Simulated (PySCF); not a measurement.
# C3H12B2N2: results and run times by method

C3H12B2N2 (SMILES C=C(C)[BH-]1[NH2+][BH2-][NH2+]1) has 19 atoms, and is taken here as neutral and with spin multiplicity 1. An NMR calculation at the PBE0/def2-SVP level (158 basis functions) needed 19 s in PySCF, on 1 thread of an Arm Neoverse V1.

Neighbour distances include: C–C 1.33 to 1.51 Å, B–N 1.58 to 1.59 Å, B–C 1.61 Å, N–H 1.01 Å. NMR calculations, run with PySCF 2.14.0 (with in-house routines). Settings: density fitting. Each run used 1 thread of an Arm Neoverse V1.
- BHandHLYP (pcSseg-1, 179 functions; continuum solvent, chloroform): 25 s; mean C shielding 81.8 ppm, mean H shielding 29.07 ppm, HOMO–LUMO gap 9.46 eV
- PBE0 (def2-SVP, 158 functions): 19 s; mean C shielding 98.7 ppm, mean H shielding 29.11 ppm, HOMO–LUMO gap 7.53 eV
- X3LYP (def2-SVPD, 236 functions): 70 s; mean C shielding 94.3 ppm, mean H shielding 29.20 ppm, HOMO–LUMO gap 6.56 eV

No ratio to BHandHLYP/pcSseg-1 is drawn for PBE0/def2-SVP or X3LYP/def2-SVPD, since the runs differ in settings.

Times are wall-clock times, each measured once on a shared host, where other jobs can slow it. The results hold for the settings shown, and need not be converged.
